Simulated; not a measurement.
Timings for Cu2H3: PBE, RPA@PBE and more

Cu2H3 has 5 atoms, and is taken here as neutral and with spin multiplicity 4, which need not be its ground state. A run at the RPA@PBE/def2-TZVP level (108 basis functions) needed 1.8 s, on 4 threads of an Arm Neoverse V2, building on an earlier run. Every run below took under ten seconds.

Neighbour distances: Cu–Cu 2.36 Å, Cu–H 1.53 to 1.75 Å. Single points, computed with an electronic-structure code. Settings: unrestricted; no search from other starts. Each run used 4 threads of an Arm Neoverse V2.

Method        Basis                      Energy (hartree)  Correlation energy (hartree)  Wall time  Notes
BLYP-D4       def2-TZVP (108 functions)  −3282.89032       –                             1.2 s      started from an earlier run
PBE-D4        def2-TZVP (108 functions)  −3282.20695       –                             1.1 s      started from an earlier run
B97M-V        def2-TZVP (108 functions)  −3282.01280       –                             4.7 s      started from an earlier run
r²SCAN-D4     def2-TZVP (108 functions)  −3282.67378       –                             2.9 s      started from an earlier run
HF            6-31G (60 functions)       −3278.92319       –                             0.45 s
CAM-B3LYP-D4  def2-TZVP (108 functions)  −3282.88518       –                             2.0 s      started from an earlier run
HSE06-D4      def2-TZVP (108 functions)  −3282.18267       –                             1.9 s      started from an earlier run
ωB97M-V       def2-TZVP (108 functions)  −3282.47221       –                             6.0 s      started from an earlier run
MP2           def2-TZVP (108 functions)  −3280.21062       −0.72944                      1.3 s      18 frozen orbitals; started from an earlier run
RPA@PBE       def2-TZVP (108 functions)  −3280.49709       −1.18158                      1.8 s      18 frozen orbitals; started from an earlier run

No ratio to PBE-D4/def2-TZVP is drawn for the higher levels, because of a start from an earlier run.

The RPA@PBE/def2-TZVP run was launched with:
    dft run in.yaml --threads 4 --pin off --events-out ev --progress --plain --max-ram 3916MiB

Each time is the wall time of a single run on a host shared with other jobs, which makes it rough. The times of the program are those of a development build of December 2026. Results belong to these settings; their convergence is not shown here.
